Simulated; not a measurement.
# How long does RPA@PBE take for P2Se3?

P2Se3 has 5 atoms, and is taken here with a charge of −1 and with spin multiplicity 2. A run at the RPA@PBE/def2-TZVPD level (257 basis functions) took 16 s, on 4 threads of an Arm Neoverse V2, building on an earlier run.

Neighbour distances: P–Se 2.15 to 2.47 Å. Single points, run with an electronic-structure code. Settings: def2-TZVPD (257 functions); unrestricted; no search from other starts; started from an earlier run. Hardware for each run: 4 threads of an Arm Neoverse V2.

| Method | Energy (hartree) | Correlation energy (hartree) | Wall time | Notes |
| --- | --- | --- | --- | --- |
| PBE-D4 | −7886.19239 | – | 9.0 s | also forces |
| r²SCAN-D4 | −7887.47748 | – | 20 s |  |
| LC-ωPBE | −7886.31032 | – | 15 s |  |
| PBE0-D4 | −7886.45725 | – | 17 s |  |
| r²SCANh-D4 | −7887.45999 | – | 27 s |  |
| MP2 | −7882.24587 | −1.09582 | 21 s | 37 frozen orbitals |
| RPA@PBE | −7882.73115 | −1.67927 | 16 s | 37 frozen orbitals |

No ratio to PBE-D4 is drawn for the higher levels, since the runs differ in settings.

The RPA@PBE run was launched with `dft run in.yaml --threads 4 --pin off --events-out ev --progress --plain --max-ram 4787MiB`.

Each time is the wall time of a single run on a host shared with other jobs, which makes it rough. The times of the program are those of a development build of December 2026. Results belong to these settings; their convergence is not shown here.
